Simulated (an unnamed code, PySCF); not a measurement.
C6H6O2 at 5 levels of theory: results, times and hardware

C6H6O2 (SMILES CC1=CC(=O)CC1=O) has 14 atoms, and is taken here as neutral and with spin multiplicity 1. A run at the CCSD(T)/def2-SVP level (142 basis functions) needed 82 s in the unnamed code, on 2 threads of an Intel Xeon at 2.5 GHz (Skylake/Cascade Lake).

Neighbour distances: C–O 1.20 Å, C–C 1.34 to 1.52 Å, C–H 1.08 to 1.09 Å. NMR calculations with field gradients and a triplet excitation, run with PySCF 2.14.0 (with in-house routines). Settings: density fitting.

Method  Basis                        Mean C shielding (ppm)  Mean H shielding (ppm)  HOMO–LUMO gap (eV)
KT2     aug-cc-pVDZ (238 functions)  76.2                    28.61                   2.44
PBE0    pcSseg-1 (166 functions)     54.3                    28.51                   4.77

Another geometry was used too. Neighbour distances: C–O 1.21 Å, C–C 1.35 to 1.53 Å, C–H 1.09 to 1.10 Å. Single points, run with the unnamed code. Hardware for each run: 2 threads of an Intel Xeon at 2.5 GHz (Skylake/Cascade Lake).

Method   Basis                       Energy (hartree)  Correlation energy (hartree)  Wall time  Notes
MP2      def2-TZVPP (332 functions)  −381.97051        −1.40053                      37 s       8 frozen orbitals
CCSD(T)  def2-SVP (142 functions)    −381.36260        −1.23074                      82 s       8 frozen orbitals

No cost ratio is given, since the runs differ in settings.

Neighbour distances: C–O 1.20 Å, C–C 1.34 to 1.52 Å, C–H 1.08 to 1.09 Å. Single point, computed with the unnamed code. Settings: def2-SVP (142 functions); no search from other starts. r²SCAN-D4 took 5.1 s on 2 threads of an Intel Xeon at 2.5 GHz (Skylake/Cascade Lake). Result: energy −382.19368 hartree, HOMO–LUMO gap 2.58 eV.

The CCSD(T)/def2-SVP run was launched with:
    dft run input.yaml --threads 2 --pin off --max-ram 5220MiB --events-out events.jsonl --progress --plain --runs-dir runs

Each time is the wall time of a single run on a shared host, where other jobs can slow it. The unnamed code was a development build of December 2026, and later builds may differ in speed. Unless noted, its times include a search for a lower state from other starts. Results belong to these settings; their convergence is not shown here.
